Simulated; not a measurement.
# N3H10 at 5 levels of theory: results, times and hardware

N3H10 (SMILES N.N.[NH4+]) has 13 atoms, and is taken here with a charge of +1 and with spin multiplicity 1. A geometry optimisation at the B3LYP-D4/def2-TZVPP level (233 basis functions) finished in 58 s, on 4 threads of an AMD EPYC (Zen 3). Every run below took under a minute.

Neighbour distances at the start: N–H 1.03 to 1.11 Å. No bond of normal length joins NH3, NH3 and NH4, which come within 1.65 Å. Geometry optimisations, computed with an electronic-structure code. Each one ran with 4 threads of an AMD EPYC (Zen 3).
- LDA (def2-SVP, 92 functions): 12 s; energy −168.52742 hartree
- r²SCAN-D4 (def2-TZVPP, 233 functions): 41 s; energy −170.06656 hartree
- HF (6-31G*, 65 functions): 12 s; energy −168.97471 hartree
- B3LYP-D4 (def2-TZVPP, 233 functions): 58 s; energy −170.18608 hartree
- PBE0-D4 (def2-TZVPP, 233 functions): 51 s; energy −169.97097 hartree

No ratio to LDA/def2-SVP is drawn for r²SCAN-D4/def2-TZVPP, B3LYP-D4/def2-TZVPP or PBE0-D4/def2-TZVPP, since the runs differ in settings.

The B3LYP-D4/def2-TZVPP run was launched with `dft run input.yaml --threads 4 --pin off --max-ram 10240MiB --backend cpu --events-out ev --progress --plain --runs-dir out`.

Each time is the wall time of a single run on a shared host, where other jobs can slow it. The program was a development build of December 2026, and later builds may differ in speed. Unless noted, its times include a search for a lower state from other starts. Results belong to these settings; their convergence is not shown here.
